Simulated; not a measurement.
# ZnHSO at 6 levels of theory: results, times and hardware

ZnHSO (SMILES [O-][Zn][SH]) has 4 atoms, and is taken here with a charge of −1 and with spin multiplicity 1. A run at the CCSD(T)/def2-TZVPPD level (175 basis functions) finished in 49 s, on 2 threads of an Arm Neoverse V1. Every run below took under a minute.

Neighbour distances: Zn–S 2.23 Å, Zn–O 1.71 Å, S–H 1.34 Å. Single points, run with an electronic-structure code. Settings: def2-TZVPPD (175 functions). Each run used 2 threads of an Arm Neoverse V1.

| Method | Energy (hartree) | Correlation energy (hartree) | HOMO–LUMO gap (eV) | Wall time | Notes |
| --- | --- | --- | --- | --- | --- |
| PBE-D4 | −2253.01663 | – | – | 2.0 s |  |
| r²SCAN-D4 | −2253.44529 | – | – | 4.7 s |  |
| B3LYP-D4 | −2253.59447 | – | – | 3.2 s |  |
| PBE0-D4 | −2253.04749 | – | 4.02 | 3.0 s |  |
| ωB97M-V | −2253.37519 | – | – | 11 s |  |
| CCSD(T) | −2251.79782 | −0.97004 | – | 49 s | 15 frozen orbitals |

At the same numerical settings on the same kind of machine, r²SCAN-D4 took about 2.3 times as long as PBE-D4, ωB97M-V about 5.3 times and CCSD(T) about 24 times.

The CCSD(T) run was launched with `dft run in.yaml --threads 2 --pin off --events-out ev --progress --plain --max-ram 4352MiB`.

Each time is the wall time of a single run on a shared host, where other jobs can slow it. The times of the program are those of a development build of December 2026. Unless noted, its times include a search for a lower state from other starts. The results hold for the settings shown, and need not be converged.
